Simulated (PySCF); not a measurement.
# C6H5ClS at 3 levels of theory: results, times and hardware

C6H5ClS (SMILES C#CC(=CCl)C(C)=S) has 13 atoms, and is taken here as neutral and with spin multiplicity 1. An NMR calculation at the PBE0/pcSseg-1 level (175 basis functions) finished in 18 s in PySCF, on 1 thread of an Intel Xeon 6975P-C (Granite Rapids).

Neighbour distances: C–Cl 1.70 Å, C–S 1.64 Å, C–C 1.20 to 1.49 Å, C–H 1.05 to 1.09 Å. NMR calculations, run with PySCF 2.14.0 (with in-house routines). Settings: pcSseg-1 (175 functions); density fitting.

| Method | Mean C shielding (ppm) | Mean H shielding (ppm) | HOMO–LUMO gap (eV) | Wall time | Hardware | Notes |
| --- | --- | --- | --- | --- | --- | --- |
| KT2 | 67.1 | 27.38 | 1.72 | 1.8 min | 1 thread, AMD EPYC | also field gradients and a triplet excitation |
| PBE | 56.6 | 27.40 | 1.61 | 84 s | 1 thread, AMD EPYC |  |
| PBE0 | 58.6 | 27.43 | 3.62 | 18 s | 1 thread, Intel Xeon 6975P-C (Granite Rapids) | also field gradients and a triplet excitation |

No ratio to PBE is drawn for PBE0, since the runs differ in hardware and settings.

Each time is the wall time of a single run on a host shared with other jobs, which makes it rough. The results hold for the settings shown, and need not be converged.
